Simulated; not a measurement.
# How long does PBE-QIDH take for C11H11NO3W?

C11H11NO3W has 27 atoms, and is taken here with a charge of +1 and with spin multiplicity 2. A run at the PBE-QIDH/def2-TZVP level (571 basis functions) needed 23 s, on one NVIDIA H100 GPU and 2 threads of an AMD EPYC 7R13 (Zen 3), building on an earlier run. Every run below took under a minute.

Neighbour distances include: W–C 1.98 to 2.50 Å, C–O 1.17 to 1.18 Å, C–N 1.37 to 1.46 Å, C–C 1.42 to 1.45 Å. Single points, computed with an electronic-structure code. Settings: def2-TZVP (571 functions); unrestricted; no search from other starts; density fitting; core potential. Each one ran with one NVIDIA H100 GPU and 2 threads of an AMD EPYC 7R13 (Zen 3).

| Method | Energy (hartree) | Wall time | Notes |
| --- | --- | --- | --- |
| PBE-D4 | −772.68439 | 13 s | started from an earlier run |
| r²SCAN-D4 | −773.10592 | 19 s | started from an earlier run |
| B3LYP-D4 | −773.49397 | 14 s | started from an earlier run |
| PBE0-D4 | −772.63547 | 23 s |  |
| r²SCAN0-D4 | −772.93116 | 24 s | started from an earlier run |
| PBE-QIDH | −772.37239 | 23 s | 15 frozen orbitals; started from an earlier run |

No ratio to PBE-D4 is drawn for the higher levels, because of different settings or a start from an earlier run.

The PBE-QIDH run was launched with `dft run in.yaml --threads 2 --pin off --events-out ev --progress --plain --max-ram 22528MiB --backend cuda --devices 0, --max-vram 18GiB`.

Times are wall-clock times, each measured once on a shared host, where other jobs can slow it. Other jobs may have used the GPU too. The times of the program are those of a development build of December 2026. The results hold for the settings shown, and need not be converged.
